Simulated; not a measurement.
# InAlSiH4 at 2 levels of theory: results, times and hardware

InAlSiH4 has 7 atoms, and is taken here as neutral and with spin multiplicity 1. A run at the r²SCAN-D4/def2-SVP level (82 basis functions) needed 2.0 s, on 1 thread of an Intel Xeon 6975P-C (Granite Rapids). Every run below took under ten seconds.

Neighbour distances: In–Si 2.92 Å, In–Al 2.89 Å, Al–Si 2.59 Å, Al–H 1.55 to 1.73 Å. Single points, run with an electronic-structure code. Each run used 1 thread of an Intel Xeon 6975P-C (Granite Rapids).
- r²SCAN-D4 (def2-SVP, 82 functions; no search from other starts; core potential): 2.0 s; energy −724.18199 hartree, HOMO–LUMO gap 0.93 eV
- HF (STO-3G, 49 functions): 0.62 s; energy −6209.55902 hartree

No ratio is drawn from the two times, since the runs differ in settings.

The r²SCAN-D4/def2-SVP run was launched with `dft run input.yaml --threads 1 --pin off --max-ram 2610MiB --events-out events.jsonl --progress --plain --runs-dir runs`.

Times are wall-clock times, each measured once on a host shared with other jobs, which makes it rough. The times of the program are those of a development build of December 2026. Unless noted, its times include a search for a lower state from other starts. Results belong to these settings; their convergence is not shown here.
